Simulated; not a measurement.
# Timings for Ga7AlO12: PBEsol and r²SCAN

The system is a periodic cell of composition Ga7AlO12. A run at the r²SCAN level (120 atoms, 1×1×1 shifted k mesh) took 10 s, on one NVIDIA H100 GPU and 4 threads of an AMD EPYC 7R13 (Zen 3).

Cell: 120 atoms, space group Pm, edges of 12.226, 9.097 and 11.578 Å, angles of 90°, 103.8° and 90°, 10.42 Å³ per atom. Single point with forces, populations and analysis of states, run with an electronic-structure code. Settings: plane waves to 500 eV with PAW; a 1×1×1 shifted k mesh; no spin polarisation; symmetry off. r²SCAN took 10 s on one NVIDIA H100 GPU and 4 threads of an AMD EPYC 7R13 (Zen 3). Result: gap 4.05 eV, largest force 0.150 eV/Å.

Starting cell: 120 atoms, edges of 12.222, 9.096 and 11.579 Å, angles of 90°, 103.8° and 90°, 10.42 Å³ per atom. Relaxation of the atoms and part of the cell, run with an electronic-structure code. Further output: populations and fields on a grid. Settings: plane waves to 420 eV with PAW; a 1×1×1 shifted k mesh; no spin polarisation; symmetry off. PBEsol took 16 s on one NVIDIA H100 GPU and 4 threads of an AMD EPYC 7R13 (Zen 3). Result: relaxed volume 10.42 Å³/atom, gap 3.33 eV.

The r²SCAN run was launched with `dft run in.yaml --threads 4 --pin off --max-ram 42750MiB --runs-dir r --events-out ev --progress --plain --backend cuda --devices 0, --max-vram 37GiB`.

Times are wall-clock times, each measured once on a host shared with other jobs, which makes it rough. Other jobs may have used the GPU too. The times of the program are those of a development build of December 2026. Gaps are read on the k mesh, which can miss the band edges. Results belong to these settings; their convergence is not shown here.
